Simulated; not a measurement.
# The cost of calculations on C3H3FLiNa

C3H3FLiNa has 9 atoms, and is taken here as neutral and with spin multiplicity 1. A run at the CCSD(T)/def2-SVP level (95 basis functions) took 6.9 s, on 2 threads of an Arm Neoverse V2. Every run below took under ten seconds.

Neighbour distances include: Na–F 2.06 Å, Na–C 2.41 to 2.96 Å, Na–Li 2.62 Å, C–C 1.25 to 1.47 Å. Single points, computed with an electronic-structure code. Each run used 2 threads of an Arm Neoverse V2.

| Method | Basis | Energy (hartree) | Correlation energy (hartree) | HOMO–LUMO gap (eV) | Dipole (D) | Wall time | Notes |
| --- | --- | --- | --- | --- | --- | --- | --- |
| PBE0 | def2-TZVPD (230 functions) | −385.57155 | – | 5.56 | 3.08 | 7.2 s | also forces |
| MP2 | def2-TZVPP (217 functions) | −385.20476 | −0.95779 | – | – | 3.3 s | 5 frozen orbitals |
| CCSD(T) | def2-SVP (95 functions) | −384.58434 | −0.65354 | – | – | 6.9 s | 5 frozen orbitals |

No ratio to PBE0/def2-TZVPD is drawn for MP2/def2-TZVPP or CCSD(T)/def2-SVP, since the runs differ in settings.

The CCSD(T)/def2-SVP run was launched with `dft run input.yaml --threads 2 --pin off --max-ram 4350MiB --events-out events.jsonl --progress --plain --runs-dir runs`.

Times are wall-clock times, each measured once on a host shared with other jobs, which makes it rough. The program was a development build of December 2026, and later builds may differ in speed. Unless noted, its times include a search for a lower state from other starts. Results belong to these settings; their convergence is not shown here.
